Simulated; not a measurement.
C4H9BSi at 3 levels of theory: results, times and hardware

C4H9BSi (SMILES BC[SiH2]CC#C) has 15 atoms, and is taken here as neutral and with spin multiplicity 1. A run at the CCSD(T)/def2-SVP level (133 basis functions) needed 20 s, on 2 threads of an Arm Neoverse V2.

Neighbour distances include: Si–C 1.90 Å, C–C 1.21 to 1.45 Å, B–C 1.54 Å, Si–H 1.49 to 1.50 Å. Single points, run with an electronic-structure code. Hardware for each run: 2 threads of an Arm Neoverse V2.

Method   Basis                       Energy (hartree)  Correlation energy (hartree)  Wall time  Notes
MP2      def2-TZVPP (323 functions)  −471.21367        −0.87672                      9.3 s      10 frozen orbitals
CCSD(T)  def2-SVP (133 functions)    −470.84990        −0.81554                      20 s       10 frozen orbitals

No cost ratio is given, since the runs differ in settings.

Another geometry was used too. Neighbour distances include: Si–C 1.91 to 1.92 Å, C–C 1.20 to 1.44 Å, B–C 1.54 Å, Si–H 1.47 Å. Single point, run with an electronic-structure code. Settings: def2-SVP (133 functions); no search from other starts. r²SCAN-D4 took 2.0 s on 2 threads of an Arm Neoverse V2. Result: energy −471.72491 hartree, HOMO–LUMO gap 4.47 eV.

The CCSD(T)/def2-SVP run was launched with:
    dft run input.yaml --threads 2 --pin off --max-ram 5220MiB --events-out events.jsonl --progress --plain --runs-dir runs

Times are wall-clock times, each measured once on a host shared with other jobs, which makes it rough. The program was a development build of December 2026, and later builds may differ in speed. Unless noted, its times include a search for a lower state from other starts. The results hold for the settings shown, and need not be converged.
